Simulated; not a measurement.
# TaRh2Cu at 2 levels of theory: results, times and hardware

The system is a crystal of composition TaRh2Cu. A relaxation of cell and atoms at the r²SCAN level (4 atoms, 14×14×14 k mesh) finished in 68 s, on 1 thread of an Intel Xeon 6975P-C (Granite Rapids). Every run below took under five minutes.

Starting cell: 4 atoms, space group Fm-3m, edges of 4.347 Å, angles of 60°, 14.52 Å³ per atom. Relaxations of cell and atoms, run with an electronic-structure code. Settings: a 14×14×14 k mesh; no spin polarisation.

| Method | Basis | Relaxed volume (Å³/atom) | Gap (eV) | Wall time | Hardware |
| --- | --- | --- | --- | --- | --- |
| PBE | PAW, 420 eV | 14.51 | none | 44 s | 1 thread, Arm Neoverse V1 |
| r²SCAN | PAW, 500 eV | 14.15 | none | 68 s | 1 thread, Intel Xeon 6975P-C (Granite Rapids) |

No cost ratio is given, since the runs differ in hardware and settings.

The r²SCAN run was launched with `dft run input.yaml --threads 1 --pin off --max-ram 2560MiB --backend cpu --events-out ev --progress --plain --runs-dir out`.

Each time is the wall time of a single run on a shared host, where other jobs can slow it. The times of the program are those of a development build of December 2026. Results belong to these settings; their convergence is not shown here.
